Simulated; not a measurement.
# How long does CCSD(T) take for CH4OSi2?

CH4OSi2 has 8 atoms, and is taken here as neutral and with spin multiplicity 1. A run at the CCSD(T)/def2-TZVPP level (202 basis functions) needed 63 s, on 2 threads of an Arm Neoverse V2.

Neighbour distances: Si–O 1.52 Å, Si–C 1.71 to 1.80 Å, Si–H 1.47 to 1.49 Å, C–H 1.09 Å. Single points, computed with an electronic-structure code. Settings: def2-TZVPP (202 functions). Hardware for each run: 2 threads of an Arm Neoverse V2.
- PBE-D4: 2.3 s; energy −694.32890 hartree
- r²SCAN-D4: 5.5 s; energy −694.64083 hartree
- B3LYP-D4: 3.2 s; energy −694.81062 hartree
- PBE0-D4: 3.3 s; energy −694.37992 hartree, HOMO–LUMO gap 4.86 eV
- ωB97M-V: 10 s; energy −694.66990 hartree
- CCSD(T) (12 frozen orbitals): 63 s; energy −693.64269 hartree, correlation energy −0.68968 hartree

With matching settings and hardware, r²SCAN-D4 took about 2.4 times as long as PBE-D4, ωB97M-V about 4.4 times and CCSD(T) about 27 times.

The CCSD(T) run was launched with `dft run in.yaml --threads 2 --pin off --events-out ev --progress --plain --max-ram 4352MiB`.

Each time is the wall time of a single run on a host shared with other jobs, which makes it rough. The program was a development build of December 2026, and later builds may differ in speed. Unless noted, its times include a search for a lower state from other starts. Results belong to these settings; their convergence is not shown here.
